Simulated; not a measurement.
C8H4Nb: results and run times by method

C8H4Nb has 13 atoms, and is taken here with a charge of −1 and with spin multiplicity 3, which need not be its ground state. A run at the PBE0-D4/def2-TZVP level (312 basis functions) finished in 16 s, on 4 threads of an Arm Neoverse V1. Every run below took under a minute.

Neighbour distances: Nb–C 2.07 Å, C–C 1.24 Å, C–H 1.08 Å. Single points, computed with an electronic-structure code. Settings: def2-TZVP (312 functions); unrestricted; no search from other starts; core potential. Hardware for each run: 4 threads of an Arm Neoverse V1.

Method      Energy (hartree)  Wall time  Notes
PBE-D4      −363.79342        7.5 s      started from an earlier run
PBE0-D4     −363.75785        16 s
r²SCAN0-D4  −363.90690        25 s       started from an earlier run

No ratio to PBE-D4 is drawn for PBE0-D4 or r²SCAN0-D4, because of different settings or a start from an earlier run. The highest filled level lies above zero in at least one run, where the extra charge is then held only by the finite basis.

The PBE0-D4 run was launched with:
    dft run in.yaml --threads 4 --pin off --events-out ev --progress --plain --max-ram 6963MiB

Each time is the wall time of a single run on a shared host, where other jobs can slow it. The times of the program are those of a development build of December 2026. Results belong to these settings; their convergence is not shown here.
